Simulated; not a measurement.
CH2SSe: results and run times by method

CH2SSe has 5 atoms, and is taken here as neutral and with spin multiplicity 1. A run at the CCSD(T)/def2-TZVPP level (149 basis functions) needed 34 s, on 2 threads of an Arm Neoverse V1.

Neighbour distances: Se–S 2.38 Å, C–Se 1.71 Å, Se–H 1.49 Å, S–H 1.34 Å. Single points, run with an electronic-structure code. Settings: def2-TZVPP (149 functions). Hardware for each run: 2 threads of an Arm Neoverse V1.

Method     Energy (hartree)  Correlation energy (hartree)  HOMO–LUMO gap (eV)  Wall time  Notes
PBE-D4     −2838.29893       –                             –                   1.4 s
r²SCAN-D4  −2838.80498       –                             –                   3.7 s
B3LYP-D4   −2838.92251       –                             –                   2.3 s
PBE0-D4    −2838.38850       –                             3.32                2.3 s
ωB97M-V    −2838.67160       –                             –                   8.5 s
CCSD(T)    −2836.87072       −0.69178                      –                   34 s       15 frozen orbitals

At the same numerical settings on the same kind of machine, r²SCAN-D4 took about 2.6 times as long as PBE-D4, ωB97M-V about 5.9 times and CCSD(T) about 23 times.

The CCSD(T) run was launched with:
    dft run in.yaml --threads 2 --pin off --events-out ev --progress --plain --max-ram 4352MiB

Each time is the wall time of a single run on a shared host, where other jobs can slow it. The program was a development build of December 2026, and later builds may differ in speed. Unless noted, its times include a search for a lower state from other starts. Results belong to these settings; their convergence is not shown here.
